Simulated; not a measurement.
# CH4BrSiZn: results and run times by method

CH4BrSiZn (SMILES C[SiH+][Zn][Br]) has 8 atoms, and is taken here with a charge of +1 and with spin multiplicity 3, which need not be its ground state. A run at the PBE0/def2-TZVPD level (224 basis functions) finished in 2.2 min, on 2 threads of an Arm Neoverse V2.

Neighbour distances include: Zn–Br 2.19 Å, Zn–Si 2.36 Å, Si–C 1.85 Å, Si–H 1.49 Å. Single point, run with an electronic-structure code. Settings: def2-TZVPD (224 functions); unrestricted. PBE0 took 2.2 min on 2 threads of an Arm Neoverse V2. Result: energy −4682.52915 hartree.

Another geometry was used too. Neighbour distances include: Zn–Br 2.23 Å, Zn–Si 2.53 Å, Si–C 1.88 Å, Si–H 1.47 Å. Single point, computed with an electronic-structure code. Settings: def2-SVP (115 functions); unrestricted; no search from other starts. r²SCAN-D4 took 7.2 s on 2 threads of an Arm Neoverse V2. Result: energy −4682.46389 hartree.

The PBE0/def2-TZVPD run was launched with `dft run input.yaml --threads 2 --pin off --max-ram 4350MiB --events-out events.jsonl --progress --plain --runs-dir runs`.

Each time is the wall time of a single run on a host shared with other jobs, which makes it rough. The program was a development build of December 2026, and later builds may differ in speed. Unless noted, its times include a search for a lower state from other starts. Results belong to these settings; their convergence is not shown here.
